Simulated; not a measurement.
# BSnSiCl: results and run times by method

BSnSiCl (SMILES ClB=[Si]=[Sn]) has 4 atoms, and is taken here as neutral and with spin multiplicity 3, which need not be its ground state. A run at the r²SCAN-D4/def2-SVP level (76 basis functions) needed 5.7 s, on 1 thread of an Intel Xeon 6975P-C (Granite Rapids).

Neighbour distances: Sn–Si 2.41 Å, B–Cl 1.69 Å, B–Si 1.83 Å. Single points, computed with an electronic-structure code. Settings: unrestricted. Each one ran with 1 thread of an Intel Xeon 6975P-C (Granite Rapids).
- r²SCAN-D4 (def2-SVP, 76 functions; no search from other starts; core potential): 5.7 s; energy −988.52613 hartree
- HF (STO-3G, 50 functions): 13 s; energy −6727.69250 hartree

No ratio is drawn from the two times, since the runs differ in settings. ⟨S²⟩ of the unrestricted determinant reaches 2.46, against 2.00 for a pure spin state.

The r²SCAN-D4/def2-SVP run was launched with `dft run input.yaml --threads 1 --pin off --max-ram 2610MiB --events-out events.jsonl --progress --plain --runs-dir runs`.

Times are wall-clock times, each measured once on a host shared with other jobs, which makes it rough. The times of the program are those of a development build of December 2026. Unless noted, its times include a search for a lower state from other starts. Results belong to these settings; their convergence is not shown here.
